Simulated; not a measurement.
# How long does r²SCAN take for C2HKS?

C2HKS (SMILES SC#[C][K]) has 5 atoms, and is taken here as neutral and with spin multiplicity 1. A run at the r²SCAN-D4/def2-SVP level (75 basis functions) took 1.9 s, on 1 thread of an Arm Neoverse V2. Every run below took under ten seconds.

Neighbour distances: K–C 2.48 Å, C–S 1.73 Å, C–C 1.21 Å, S–H 1.34 Å. Single points, run with an electronic-structure code. Each run used 1 thread of an Arm Neoverse V2.

| Method | Basis | Energy (hartree) | Wall time | Notes |
| --- | --- | --- | --- | --- |
| r²SCAN-D4 | def2-SVP (75 functions) | −1074.47836 | 1.9 s | no search from other starts |
| HF | STO-3G (33 functions) | −1061.53436 | 0.14 s |  |

No ratio is drawn from the two times, since the runs differ in settings.

The r²SCAN-D4/def2-SVP run was launched with `dft run input.yaml --threads 1 --pin off --max-ram 2610MiB --events-out events.jsonl --progress --plain --runs-dir runs`.

Each time is the wall time of a single run on a shared host, where other jobs can slow it. The program was a development build of December 2026, and later builds may differ in speed. Unless noted, its times include a search for a lower state from other starts. The results hold for the settings shown, and need not be converged.
